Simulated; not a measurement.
# What HF and r²SCAN cost for SiPNH5

SiPNH5 (SMILES [NH-][PH2+][SiH2]) has 8 atoms, and is taken here as neutral and with spin multiplicity 2. A run at the r²SCAN-D4/def2-SVP level (75 basis functions) needed 6.3 s, on 1 thread of an Intel Xeon at 2.5 GHz (Skylake/Cascade Lake). Every run below took under ten seconds.

Neighbour distances include: Si–P 2.23 Å, P–N 1.56 Å, P–H 1.38 to 1.41 Å, Si–H 1.47 Å. Single points, run with an electronic-structure code. Settings: unrestricted. Each run used 1 thread of an Intel Xeon at 2.5 GHz (Skylake/Cascade Lake).

| Method | Basis | Energy (hartree) | Wall time | Notes |
| --- | --- | --- | --- | --- |
| r²SCAN-D4 | def2-SVP (75 functions) | −688.17212 | 6.3 s | no search from other starts |
| HF | STO-3G (28 functions) | −678.96533 | 0.95 s |  |

No cost ratio is given, since the runs differ in settings.

The r²SCAN-D4/def2-SVP run was launched with `dft run input.yaml --threads 1 --pin off --max-ram 2610MiB --events-out events.jsonl --progress --plain --runs-dir runs`.

Times are wall-clock times, each measured once on a host shared with other jobs, which makes it rough. The times of the program are those of a development build of December 2026. Unless noted, its times include a search for a lower state from other starts. Results belong to these settings; their convergence is not shown here.
